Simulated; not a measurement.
# Timings for Cd13Te12Cl2: PBE, PBE0 and more

Cd13Te12Cl2 has 27 atoms, and is taken here with a charge of −1 and with spin multiplicity 2. A run at the PBE0-D4/def2-TZVP level (1194 basis functions) took 65 s, on one NVIDIA H100 GPU and 11 threads of an AMD EPYC 7R13 (Zen 3). Every run below took under five minutes.

Neighbour distances: Cd–Te 2.67 to 3.02 Å, Cd–Cd 3.39 to 3.46 Å, Cd–Cl 2.55 Å. Single points, run with an electronic-structure code. Settings: def2-TZVP (1194 functions); unrestricted; no search from other starts; density fitting; core potential. Each one ran with one NVIDIA H100 GPU and 11 threads of an AMD EPYC 7R13 (Zen 3).

| Method | Energy (hartree) | Wall time | Notes |
| --- | --- | --- | --- |
| PBE-D4 | −6318.84231 | 17 s | started from an earlier run |
| BHLYP-D4 | −6317.43692 | 46 s | started from an earlier run |
| PBE0-D4 | −6319.01103 | 65 s |  |

No ratio to PBE-D4 is drawn for BHLYP-D4 or PBE0-D4, because of different settings or a start from an earlier run.

The PBE0-D4 run was launched with `dft run in.yaml --threads 11 --pin off --events-out ev --progress --plain --max-ram 174080MiB --backend cuda --devices 0, --max-vram 75GiB`.

Each time is the wall time of a single run on a host shared with other jobs, which makes it rough. The program was a development build of December 2026, and later builds may differ in speed. The results hold for the settings shown, and need not be converged.
